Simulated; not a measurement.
# Timings for C4H6GeOSe: r²SCAN, CCSD(T) and more

C4H6GeOSe (SMILES CC1=C[C](=O)[GeH2][Se]1) has 13 atoms, and is taken here as neutral and with spin multiplicity 1. A run at the CCSD(T)/def2-SVP level (164 basis functions) needed 60 s, on 4 threads of an Arm Neoverse V2.

Neighbour distances include: Ge–Se 2.39 Å, C–Se 1.94 Å, Ge–C 2.03 Å, C–O 1.21 Å. Single points, run with an electronic-structure code. Each run used 4 threads of an Arm Neoverse V2.
- PBE0 (def2-SVPD, 230 functions; also forces): 7.8 s; energy −4708.30368 hartree, HOMO–LUMO gap 4.66 eV, dipole 2.65 D
- MP2 (def2-TZVPP, 335 functions; 23 frozen orbitals): 12 s; energy −4706.51733 hartree, correlation energy −1.39417 hartree
- CCSD(T) (def2-SVP, 164 functions; 23 frozen orbitals): 60 s; energy −4705.54602 hartree, correlation energy −1.24860 hartree

No ratio to PBE0/def2-SVPD is drawn for MP2/def2-TZVPP or CCSD(T)/def2-SVP, since the runs differ in settings.

Another geometry was used too. Neighbour distances include: Ge–Se 2.35 Å, C–Se 1.90 Å, Ge–C 2.05 Å, C–O 1.21 Å. Single point, run with an electronic-structure code. Settings: def2-SVP (164 functions); no search from other starts. r²SCAN-D4 took 2.3 s on 4 threads of an Arm Neoverse V2. Result: energy −4708.95832 hartree.

The CCSD(T)/def2-SVP run was launched with `dft run input.yaml --threads 4 --pin off --max-ram 7830MiB --events-out events.jsonl --progress --plain --runs-dir runs`.

Times are wall-clock times, each measured once on a host shared with other jobs, which makes it rough. The times of the program are those of a development build of December 2026. Unless noted, its times include a search for a lower state from other starts. Results belong to these settings; their convergence is not shown here.
